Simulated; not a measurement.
# Timings for CH4KNO: HF and r²SCAN

CH4KNO (SMILES OC=[NH+][KH-]) has 8 atoms, and is taken here as neutral and with spin multiplicity 1. A run at the r²SCAN-D4/def2-SVP level (86 basis functions) took 3.0 s, on 2 threads of an Intel Xeon at 2.5 GHz (Skylake/Cascade Lake).

Neighbour distances include: K–N 2.73 Å, C–O 1.33 Å, C–N 1.25 Å, K–H 1.81 Å. Single points, run with an electronic-structure code. Hardware for each run: 2 threads of an Intel Xeon at 2.5 GHz (Skylake/Cascade Lake).

| Method | Basis | Energy (hartree) | Wall time | Notes |
| --- | --- | --- | --- | --- |
| r²SCAN-D4 | def2-SVP (86 functions) | −769.99441 | 3.0 s | no search from other starts |
| HF | STO-3G (32 functions) | −760.25201 | 0.39 s |  |

No cost ratio is given, since the runs differ in settings.

The r²SCAN-D4/def2-SVP run was launched with `dft run input.yaml --threads 2 --pin off --max-ram 4350MiB --events-out events.jsonl --progress --plain --runs-dir runs`.

Times are wall-clock times, each measured once on a shared host, where other jobs can slow it. The times of the program are those of a development build of December 2026. Unless noted, its times include a search for a lower state from other starts. Results belong to these settings; their convergence is not shown here.
